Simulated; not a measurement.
CHBCl at 12 levels of theory: results, times and hardware

CHBCl has 4 atoms, and is taken here as neutral and with spin multiplicity 2. A run at the CCSDT(Q)/cc-pVDZ level (51 basis functions) needed 76 s, on 1 thread of an Intel Xeon Platinum 8488C (Sapphire Rapids).

Neighbour distances: C–Cl 1.72 Å, B–C 1.48 Å, C–H 1.09 Å. Single points, computed with an electronic-structure code. Settings: cc-pVDZ (51 functions). Hardware for each run: 1 thread of an Intel Xeon Platinum 8488C (Sapphire Rapids).

Method         Energy (hartree)  Correlation energy (hartree)  Wall time  Notes
PBE            −523.30970        –                             7.5 s      unrestricted
r²SCAN         −523.52186        –                             5.5 s      unrestricted
HF             −522.49460        –                             1.8 s      unrestricted
B3LYP          −523.60637        –                             3.0 s      unrestricted
PBE0           −523.35489        –                             1.8 s      unrestricted
ωB97M-V        −523.53441        –                             19 s       unrestricted
B2PLYP         −523.36922        –                             8.5 s      7 frozen orbitals; unrestricted
MP2            −522.79038        −0.29578                      6.0 s      7 frozen orbitals; unrestricted; also forces
RPA@PBE        −522.99842        −0.53846                      12 s       7 frozen orbitals; unrestricted
MRCISD+Q(9,9)  −522.84561        –                             32 s       frozen core; restricted open-shell
CCSD(T)        −522.84561        −0.35101                      16 s       7 frozen orbitals; unrestricted
CCSDT(Q)       −522.84885        −0.35424                      76 s       7 frozen orbitals; unrestricted

No ratio to PBE is drawn for the higher levels, because of different settings or searches for a lower state. ⟨S²⟩ of the unrestricted determinant reaches 1.13, against 0.75 for a pure spin state. CCSDT(Q) lies 3.24 millihartree below CCSD(T). The T1 diagnostic reaches 0.059, so coupled cluster is less dependable here than usual.

The CCSDT(Q) run was launched with:
    dft run in.yaml --threads 1 --pin off --events-out ev --progress --plain --max-ram 2393MiB

Each time is the wall time of a single run on a shared host, where other jobs can slow it. The program was a development build of December 2026, and later builds may differ in speed. Unless noted, its times include a search for a lower state from other starts. Results belong to these settings; their convergence is not shown here.
